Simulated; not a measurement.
# KMgF3: results and run times by method

The system is a crystal of composition KMgF3. A relaxation of cell and atoms at the r²SCAN+rVV10 level (10 atoms, 6×6×6 k mesh) finished in 2.4 min, on 4 threads of an Arm Neoverse V1. Every run below took under five minutes.

Starting cell: 10 atoms, space group R-3, edges of 5.481, 5.481 and 6.485 Å, angles of 90°, 115° and 120°, 14.73 Å³ per atom. Relaxation of cell and atoms, run with an electronic-structure code. Further output: fields on a grid. Settings: plane waves to 500 eV with PAW; a 6×6×6 k mesh; no spin polarisation. r²SCAN+rVV10 took 2.4 min on 4 threads of an Arm Neoverse V1. Result: relaxed volume 14.43 Å³/atom, gap 7.56 eV.

Starting cell: 10 atoms, edges of 5.371, 5.372 and 5.864 Å, angles of 90.4°, 116.8° and 119.3°, 12.59 Å³ per atom. Relaxation of cell and atoms, run with an electronic-structure code. Settings: plane waves to 420 eV with PAW; a 6×6×4 k mesh; no spin polarisation. PBEsol took 3.2 min on 4 threads of an Arm Neoverse V1. Result: relaxed volume 14.73 Å³/atom, gap 6.71 eV.

The r²SCAN+rVV10 run was launched with `dft run input.yaml --threads 4 --pin off --max-ram 4608MiB --backend cpu --events-out ev --progress --plain --runs-dir out`.

Each time is the wall time of a single run on a host shared with other jobs, which makes it rough. The times of the program are those of a development build of December 2026. Gaps are read on the k mesh, which can miss the band edges. The results hold for the settings shown, and need not be converged.
